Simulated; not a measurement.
# C2HNa at 2 levels of theory: results, times and hardware

C2HNa (SMILES [C]=[CH][Na]) has 4 atoms, and is taken here as neutral and with spin multiplicity 3, which need not be its ground state. A run at the r²SCAN-D4/def2-SVP level (48 basis functions) finished in 4.2 s, on 1 thread of an AMD EPYC (Zen 3). Every run below took under ten seconds.

Neighbour distances: Na–C 2.57 Å, C–C 1.24 Å, C–H 1.09 Å. Single points, computed with an electronic-structure code. Settings: unrestricted. Each run used 1 thread of an AMD EPYC (Zen 3).
- r²SCAN-D4 (def2-SVP, 48 functions; no search from other starts): 4.2 s; energy −238.68890 hartree
- HF (STO-3G, 20 functions): 0.33 s; energy −234.95360 hartree

No ratio is drawn from the two times, since the runs differ in settings. ⟨S²⟩ of the unrestricted determinant reaches 2.28, against 2.00 for a pure spin state.

The r²SCAN-D4/def2-SVP run was launched with `dft run input.yaml --threads 1 --pin off --max-ram 2610MiB --events-out events.jsonl --progress --plain --runs-dir runs`.

Each time is the wall time of a single run on a shared host, where other jobs can slow it. The times of the program are those of a development build of December 2026. Unless noted, its times include a search for a lower state from other starts. Results belong to these settings; their convergence is not shown here.
